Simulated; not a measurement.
# The cost of calculations on C3H5ClSi

C3H5ClSi (SMILES [SiH3]C1=CC1Cl) has 10 atoms, and is taken here as neutral and with spin multiplicity 1. A run at the CCSD(T)/def2-TZVPP level (247 basis functions) needed 28 s, on 4 threads of an AMD EPYC 9R45 (Zen 5). Every run below took under a minute.

Neighbour distances include: C–Cl 1.79 Å, Si–C 1.84 Å, C–C 1.30 to 1.49 Å, Si–H 1.48 Å. Single points, computed with an electronic-structure code. Each one ran with 4 threads of an AMD EPYC 9R45 (Zen 5).

| Method | Basis | Energy (hartree) | Correlation energy (hartree) | HOMO–LUMO gap (eV) | Dipole (D) | Wall time | Notes |
| --- | --- | --- | --- | --- | --- | --- | --- |
| PBE-D4 | def2-TZVPP (247 functions) | −866.51095 | – | 4.36 | 2.34 | 0.90 s | also forces |
| r²SCAN-D4 | def2-TZVPP (247 functions) | −866.87042 | – | 4.81 | 2.47 | 1.4 s | also forces |
| PBE0-D4 | def2-TZVPP (247 functions) | −866.58753 | – | 6.66 | – | 1.1 s |  |
| ωB97M-V | def2-TZVPP (247 functions) | −866.89815 | – | 11.00 | 2.46 | 3.4 s | also forces |
| ωB97X-V | def2-TZVPP (247 functions) | −866.85090 | – | 11.27 | – | 2.5 s |  |
| B2PLYP | def2-TZVPP (247 functions) | −866.63802 | – | – | – | 1.9 s | 13 frozen orbitals |
| MP2 | def2-QZVPP (461 functions) | −865.79791 | −0.84567 | – | – | 6.5 s | 13 frozen orbitals |
| CCSD(T) | def2-TZVPP (247 functions) | −865.79901 | −0.87355 | – | – | 28 s | 13 frozen orbitals |

On like hardware and at like settings, B2PLYP/def2-TZVPP took about 1.8 times as long as PBE0-D4/def2-TZVPP, and CCSD(T)/def2-TZVPP about 26 times. No ratio to PBE0-D4/def2-TZVPP is drawn for MP2/def2-QZVPP, since the runs differ in settings.

The CCSD(T)/def2-TZVPP run was launched with `dft run in.yaml --threads 4 --pin off --events-out ev --progress --plain --max-ram 10444MiB`.

Each time is the wall time of a single run on a shared host, where other jobs can slow it. The program was a development build of December 2026, and later builds may differ in speed. Unless noted, its times include a search for a lower state from other starts. Results belong to these settings; their convergence is not shown here.
